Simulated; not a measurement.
# The cost of calculations on GeNHOBr

GeNHOBr (SMILES [H+].[O-][N]=[Ge-][Br]) has 5 atoms, and is taken here with a charge of −1 and with spin multiplicity 1. A run at the r²SCAN-D4/def2-SVPD level (130 basis functions) finished in 2.4 s, on 2 threads of an Arm Neoverse V2.

Neighbour distances: Ge–Br 2.38 Å, Ge–N 1.77 Å, N–O 1.26 Å. No bond of normal length joins GeNOBr and H, which come within 2.03 Å. Single points, run with an electronic-structure code. Hardware for each run: 2 threads of an Arm Neoverse V2.

| Method | Basis | Energy (hartree) | Wall time | Notes |
| --- | --- | --- | --- | --- |
| r²SCAN-D4 | def2-SVPD (130 functions) | −4780.97439 | 2.4 s | no search from other starts |
| HF | STO-3G (47 functions) | −4724.28192 | 0.38 s |  |

No ratio is drawn from the two times, since the runs differ in settings.

The r²SCAN-D4/def2-SVPD run was launched with `dft run input.yaml --threads 2 --pin off --max-ram 4350MiB --events-out events.jsonl --progress --plain --runs-dir runs`.

Times are wall-clock times, each measured once on a shared host, where other jobs can slow it. The program was a development build of December 2026, and later builds may differ in speed. Unless noted, its times include a search for a lower state from other starts. Results belong to these settings; their convergence is not shown here.
